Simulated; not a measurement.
# What PBE and RPA@PBE cost for C28H12ClMnN4

C28H12ClMnN4 has 46 atoms, and is taken here as neutral and with spin multiplicity 5, which need not be its ground state. A run at the RPA@PBE/def2-SVP level (557 basis functions) took 18 s, on one NVIDIA H100 GPU and 4 threads of an AMD EPYC 7R13 (Zen 3), building on an earlier run. Every run below took under a minute.

Neighbour distances include: Mn–Cl 2.27 Å, Mn–N 2.04 Å, C–N 1.38 Å, C–C 1.23 to 1.44 Å. Single points, run with an electronic-structure code. Settings: unrestricted; no search from other starts. Each run used one NVIDIA H100 GPU and 4 threads of an AMD EPYC 7R13 (Zen 3).

| Method | Basis | Energy (hartree) | Correlation energy (hartree) | Dipole (D) | Wall time | Notes |
| --- | --- | --- | --- | --- | --- | --- |
| BLYP-D4 | def2-TZVP (1146 functions) | −2904.58923 | – | – | 19 s | density fitting; started from an earlier run |
| PBE-D4 | def2-TZVP (1146 functions) | −2902.88635 | – | – | 15 s | density fitting; started from an earlier run |
| r²SCAN-D3(BJ)-ATM | 6-31G (352 functions) | −2903.12459 | – | – | 17 s |  |
| HF | 6-31G (352 functions) | −2893.64236 | – | – | 16 s |  |
| B3LYP-D4 | def2-TZVP (1146 functions) | −2904.94877 | – | – | 22 s | density fitting; started from an earlier run |
| PBE0-D4 | def2-TZVP (1146 functions) | −2902.95401 | – | 3.99 | 33 s | density fitting; started from an earlier run; also forces |
| MP2 | def2-SVP (557 functions) | −2897.44911 | −4.45211 | – | 26 s | 42 frozen orbitals; started from an earlier run |
| RPA@PBE | def2-SVP (557 functions) | −2899.70157 | −7.11121 | – | 18 s | 42 frozen orbitals; started from an earlier run |

No ratio to PBE-D4/def2-TZVP is drawn for the higher levels, because of different settings or a start from an earlier run. ⟨S²⟩ of the unrestricted determinant reaches 9.24, against 6.00 for a pure spin state.

The RPA@PBE/def2-SVP run was launched with `dft run in.yaml --threads 4 --pin off --events-out ev --progress --plain --max-ram 66560MiB --backend cuda --devices 0, --max-vram 37GiB`.

Each time is the wall time of a single run on a host shared with other jobs, which makes it rough. Other jobs may have used the GPU too. The program was a development build of December 2026, and later builds may differ in speed. Results belong to these settings; their convergence is not shown here.
